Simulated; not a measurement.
# Timings for C2H9Si2: HF and r²SCAN

C2H9Si2 (SMILES CC[SiH][SiH3]) has 13 atoms, and is taken here as neutral and with spin multiplicity 2. A run at the r²SCAN-D4/def2-SVP level (109 basis functions) took 6.9 s, on 2 threads of an Arm Neoverse N1.

Neighbour distances include: Si–Si 2.28 Å, Si–C 1.91 Å, C–C 1.53 Å, Si–H 1.47 to 1.48 Å. Single points, run with an electronic-structure code. Settings: unrestricted. Each one ran with 2 threads of an Arm Neoverse N1.

| Method | Basis | Energy (hartree) | Wall time | Notes |
| --- | --- | --- | --- | --- |
| r²SCAN-D4 | def2-SVP (109 functions) | −660.21363 | 6.9 s | no search from other starts |
| HF | STO-3G (37 functions) | −651.23235 | 0.32 s |  |

No cost ratio is given, since the runs differ in settings.

The r²SCAN-D4/def2-SVP run was launched with `dft run input.yaml --threads 2 --pin off --max-ram 4350MiB --events-out events.jsonl --progress --plain --runs-dir runs`.

Times are wall-clock times, each measured once on a shared host, where other jobs can slow it. The times of the program are those of a development build of December 2026. Unless noted, its times include a search for a lower state from other starts. The results hold for the settings shown, and need not be converged.
